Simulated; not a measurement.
# How long does CCSD(T) take for C2H3OS?

C2H3OS has 7 atoms, and is taken here with a charge of +1 and with spin multiplicity 1. A run at the CCSD(T)/def2-TZVPP level (177 basis functions) needed 38 s, on 2 threads of a virtual AMD Turin.

Neighbour distances: C–S 1.93 Å, C–O 1.26 to 1.27 Å, S–H 1.35 to 1.36 Å, C–H 1.11 Å. Single points, run with an electronic-structure code. Settings: def2-TZVPP (177 functions). Hardware for each run: 2 threads of a virtual AMD Turin.

| Method | Energy (hartree) | Correlation energy (hartree) | HOMO–LUMO gap (eV) | Wall time | Notes |
| --- | --- | --- | --- | --- | --- |
| PBE-D4 | −550.63192 | – | – | 2.0 s |  |
| r²SCAN-D4 | −550.85550 | – | – | 2.9 s |  |
| B3LYP-D4 | −550.98900 | – | – | 2.1 s |  |
| PBE0-D4 | −550.64618 | – | 4.61 | 1.8 s |  |
| ωB97M-V | −550.87966 | – | – | 6.0 s |  |
| CCSD(T) | −550.18546 | −0.76522 | – | 38 s | 8 frozen orbitals |

With matching settings and hardware, r²SCAN-D4 took about 1.4 times as long as PBE-D4, ωB97M-V about 3.0 times and CCSD(T) about 19 times.

The CCSD(T) run was launched with `dft run in.yaml --threads 2 --pin off --events-out ev --progress --plain --max-ram 4352MiB`.

Times are wall-clock times, each measured once on a shared host, where other jobs can slow it. The program was a development build of December 2026, and later builds may differ in speed. Unless noted, its times include a search for a lower state from other starts. Results belong to these settings; their convergence is not shown here.
